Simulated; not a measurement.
# Timings for B3SiH7S: r²SCAN, CCSD(T) and more

B3SiH7S has 12 atoms, and is taken here as neutral and with spin multiplicity 1. A run at the CCSD(T)/def2-SVP level (113 basis functions) needed 3.0 s, on 2 threads of an AMD EPYC 9R45 (Zen 5).

Neighbour distances include: Si–S 2.17 Å, B–S 1.81 Å, B–Si 2.14 to 2.16 Å, B–B 1.72 to 1.75 Å. Single points, computed with an electronic-structure code. Each one ran with 2 threads of an AMD EPYC 9R45 (Zen 5).
- PBE0 (def2-SVPD, 167 functions; also forces): 2.2 s; energy −765.81481 hartree, HOMO–LUMO gap 5.80 eV, dipole 0.53 D
- MP2 (def2-TZVPP, 275 functions; 13 frozen orbitals): 3.3 s; energy −765.26268 hartree, correlation energy −0.64005 hartree
- CCSD(T) (def2-SVP, 113 functions; 13 frozen orbitals): 3.0 s; energy −764.90552 hartree, correlation energy −0.60496 hartree

No ratio to PBE0/def2-SVPD is drawn for MP2/def2-TZVPP or CCSD(T)/def2-SVP, since the runs differ in settings.

Another geometry was used too. Neighbour distances include: Si–S 2.20 Å, B–S 1.78 Å, B–Si 2.03 to 2.27 Å, B–B 1.65 to 1.88 Å. Single point, computed with an electronic-structure code. Settings: def2-SVP (113 functions); no search from other starts. r²SCAN-D4 took 0.84 s on 2 threads of an AMD EPYC 9R45 (Zen 5). Result: energy −766.05429 hartree.

The CCSD(T)/def2-SVP run was launched with `dft run input.yaml --threads 2 --pin off --max-ram 4350MiB --events-out events.jsonl --progress --plain --runs-dir runs`.

Each time is the wall time of a single run on a host shared with other jobs, which makes it rough. The times of the program are those of a development build of December 2026. Unless noted, its times include a search for a lower state from other starts. The results hold for the settings shown, and need not be converged.
